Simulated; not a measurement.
# C2H4F3InO at 2 levels of theory: results, times and hardware

C2H4F3InO (SMILES CC(F)[O][In]([F])[F]) has 11 atoms, and is taken here as neutral and with spin multiplicity 1. A run at the r²SCAN-D4/def2-SVP level (130 basis functions) needed 3.9 s, on 2 threads of an Arm Neoverse V1. Every run below took under ten seconds.

Neighbour distances include: In–F 1.97 to 1.98 Å, In–O 2.02 Å, C–F 1.42 Å, C–O 1.34 Å. Single points, computed with an electronic-structure code. Each one ran with 2 threads of an Arm Neoverse V1.
- r²SCAN-D4 (def2-SVP, 130 functions; no search from other starts; core potential): 3.9 s; energy −643.07459 hartree, HOMO–LUMO gap 3.51 eV
- HF (STO-3G, 61 functions): 0.76 s; energy −6128.00562 hartree

No cost ratio is given, since the runs differ in settings.

The r²SCAN-D4/def2-SVP run was launched with `dft run input.yaml --threads 2 --pin off --max-ram 6090MiB --events-out events.jsonl --progress --plain --runs-dir runs`.

Times are wall-clock times, each measured once on a shared host, where other jobs can slow it. The times of the program are those of a development build of December 2026. Unless noted, its times include a search for a lower state from other starts. Results belong to these settings; their convergence is not shown here.
